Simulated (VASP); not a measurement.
# How long does PBE0 take for SrCd2BiBr?

The system is a crystal of composition SrCd2BiBr. A run at the PBE0 level (10 atoms, 2×2×2 k mesh) needed 12 min in VASP, with 4 MPI ranks on an Intel Xeon Platinum 8375C (Ice Lake).

Cell: 10 atoms, space group Cmcm, edges of 6.234, 7.600 and 6.103 Å, angles of 90°, 90° and 65.8°, 26.37 Å³ per atom. Single points with forces and stress, run with VASP 6.6.1. Settings: no spin polarisation.
- PBE (plane waves to 500 eV with PAW (Bi_d, Br, Cd, Sr_sv); 6×6×6 mesh): 12 min with 1 MPI rank on an Intel Xeon; no gap, pressure 35.0 GPa, largest force 10.113 eV/Å
- PBE0 (plane waves to 400 eV with PAW (Bi_d, Br, Cd, Sr_sv); 2×2×2 mesh; PRECFOCK = Fast; also fields on a grid): 12 min with 4 MPI ranks on an Intel Xeon Platinum 8375C (Ice Lake); no gap, pressure 34.0 GPa, largest force 10.254 eV/Å

No cost ratio is given, since the runs differ in hardware and settings. The forces show that the atoms are well away from equilibrium. The time of PBE0 includes a first step with PBE, which took 44 s.

Each step of the PBE0 run was launched with `mpirun -np 4 vasp_std > vasp.out`.

Each time is the wall time of a single run on a shared host, where other jobs can slow it. The 2×2×2 mesh is coarse, and a denser one would cost more. The results hold for the settings shown, and need not be converged.
